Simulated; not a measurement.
The cost of calculations on WSCl4

WSCl4 has 6 atoms, and is taken here as neutral and with spin multiplicity 3, which need not be its ground state. A run at the PBE0-D4/def2-TZVP level (225 basis functions) took 41 s, on 4 threads of an Arm Neoverse V2. Every run below took under a minute.

Neighbour distances: W–Cl 2.32 Å, W–S 2.12 Å. Single points, run with an electronic-structure code. Settings: def2-TZVP (225 functions); unrestricted; no search from other starts; core potential. Each one ran with 4 threads of an Arm Neoverse V2.

Method     Energy (hartree)  Wall time  Notes
PBE-D4     −2305.48353       27 s       started from an earlier run
r²SCAN-D4  −2306.23656       51 s       started from an earlier run
PBE0-D4    −2305.57808       41 s

No ratio to PBE-D4 is drawn for r²SCAN-D4 or PBE0-D4, because of different settings or a start from an earlier run.

The PBE0-D4 run was launched with:
    dft run in.yaml --threads 4 --pin off --events-out ev --progress --plain --max-ram 4787MiB

Times are wall-clock times, each measured once on a shared host, where other jobs can slow it. The times of the program are those of a development build of December 2026. Results belong to these settings; their convergence is not shown here.
